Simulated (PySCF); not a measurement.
# Timings for C9H26F2GeSi4: PBE and ωB97X-D

C9H26F2GeSi4 (SMILES C[SiH]1C[CH2][GeH2][CH2]C[SiH]([SiH3])CC[Si](F)(F)CC1) has 42 atoms, and is taken here as neutral and with spin multiplicity 1. An NMR calculation at the ωB97X-D/6-31G* level (310 basis functions) took 4.7 min in PySCF, on 1 thread of an Arm Neoverse V1.

Neighbour distances include: Ge–C 1.99 Å, Si–Si 2.32 Å, Si–F 1.61 Å, Si–C 1.89 to 1.91 Å. NMR calculation, run with PySCF 2.14.0 (with in-house routines). Settings: 6-31G* (310 functions); density fitting. ωB97X-D took 4.7 min on 1 thread of an Arm Neoverse V1. Result: mean C shielding 188.7 ppm, mean H shielding 30.82 ppm, HOMO–LUMO gap 11.37 eV.

Another geometry was used too. Neighbour distances include: Ge–C 1.98 Å, Si–Si 2.33 Å, Si–F 1.59 Å, Si–C 1.91 to 1.92 Å. NMR calculation, run with PySCF 2.14.0 (with in-house routines). Settings: 6-31G* (310 functions); density fitting. PBE took 4.3 min on 1 thread of an Arm Neoverse V1. Result: mean C shielding 179.3 ppm, mean H shielding 30.34 ppm, HOMO–LUMO gap 5.73 eV.

Times are wall-clock times, each measured once on a shared host, where other jobs can slow it. Results belong to these settings; their convergence is not shown here.
